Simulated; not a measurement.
# How long does CCSD(T) take for ZrSiN4H12O?

ZrSiN4H12O has 19 atoms, and is taken here as neutral and with spin multiplicity 1. A run at the CCSD(T)/def2-TZVPP level took 20 s, on one NVIDIA H100 GPU and 4 threads of an AMD EPYC 7R13 (Zen 3).

Neighbour distances include: Zr–Si 3.38 Å, Zr–O 2.21 Å, Zr–N 2.03 to 2.30 Å, Si–O 1.81 Å. Single points, run with an electronic-structure code. Settings: def2-TZVPP; core potential.

| Method | Energy (hartree) | Dipole (D) | Wall time | Hardware | Notes |
| --- | --- | --- | --- | --- | --- |
| LDA | −634.69771 | 2.70 | 1.7 s | 8 threads, Intel Xeon 6975P-C (Granite Rapids) | also forces |
| PBE-D4 | −637.88114 | 2.72 | 2.2 s | 8 threads, Intel Xeon 6975P-C (Granite Rapids) | also forces |
| B97M-V | −638.23986 | 2.84 | 7.0 s | 8 threads, Intel Xeon 6975P-C (Granite Rapids) | also forces |
| r²SCAN-D4 | −638.20454 | 2.72 | 3.5 s | 8 threads, Intel Xeon 6975P-C (Granite Rapids) | also forces |
| B3LYP-D4 | −638.43745 | 2.60 | 4.8 s | 8 threads, Intel Xeon 6975P-C (Granite Rapids) | also forces |
| PBE0-D4 | −637.89448 | 2.60 | 4.8 s | 8 threads, Intel Xeon 6975P-C (Granite Rapids) | also forces |
| ωB97M-V | −638.13168 | 2.55 | 9.5 s | 8 threads, Intel Xeon 6975P-C (Granite Rapids) | also forces |
| B2PLYP | −637.92946 | – | 6.3 s | 8 threads, Intel Xeon 6975P-C (Granite Rapids) |  |
| MP2 | −637.09105 | – | 4.6 s | 8 threads, Intel Xeon 6975P-C (Granite Rapids) |  |
| CCSD(T) | −637.20411 | – | 20 s | 1 × NVIDIA H100 + 4 threads, AMD EPYC 7R13 (Zen 3) |  |

On like hardware and at like settings, r²SCAN-D4 took about 1.6 times as long as PBE-D4, and ωB97M-V about 4.2 times. No ratio to PBE-D4 is drawn for B2PLYP, MP2 or CCSD(T), since the runs differ in hardware or settings.

The MP2 run was launched with `dft run input.yaml --threads 8 --pin off --max-ram 18432MiB --backend cpu --events-out ev --progress --plain --runs-dir out`.

Each time is the wall time of a single run on a host shared with other jobs, which makes it rough. Other jobs may have used the GPU too. The program was a development build of December 2026, and later builds may differ in speed. Unless noted, its times include a search for a lower state from other starts. Results belong to these settings; their convergence is not shown here.
